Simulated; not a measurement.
# The cost of calculations on Ga8Al16As24

The system is an interface cell of composition Ga8Al16As24. A run at the HSE06 level (48 atoms, 3×4×1 k mesh) finished in 1.7 min, on one NVIDIA GB300 GPU and 8 threads of an Arm Neoverse V2.

Cell: 48 atoms, edges of 6.570, 3.989 and 41.591 Å, angles of 90°. Single points with forces, populations and analysis of states, run with an electronic-structure code. Settings: a 3×4×1 k mesh; no spin polarisation. Each one ran with one NVIDIA GB300 GPU and 8 threads of an Arm Neoverse V2.
- r²SCAN (plane waves to 500 eV with PAW): 8.0 s; gap 1.50 eV, largest force 0.045 eV/Å
- HSE06 (plane waves to 420 eV with PAW): 1.7 min; gap 1.85 eV, largest force 0.062 eV/Å

No ratio is drawn from the two times, since the runs differ in settings.

The HSE06 run was launched with `dft run in.yaml --threads 8 --pin off --max-ram 118750MiB --runs-dir r --events-out ev --progress --plain --backend cuda --devices 0,`.

Times are wall-clock times, each measured once on a host shared with other jobs, which makes it rough. Other jobs may have used the GPU too. The program was a development build of December 2026, and later builds may differ in speed. Gaps lie between the cell's highest filled and lowest empty level on the k mesh. Results belong to these settings; their convergence is not shown here.
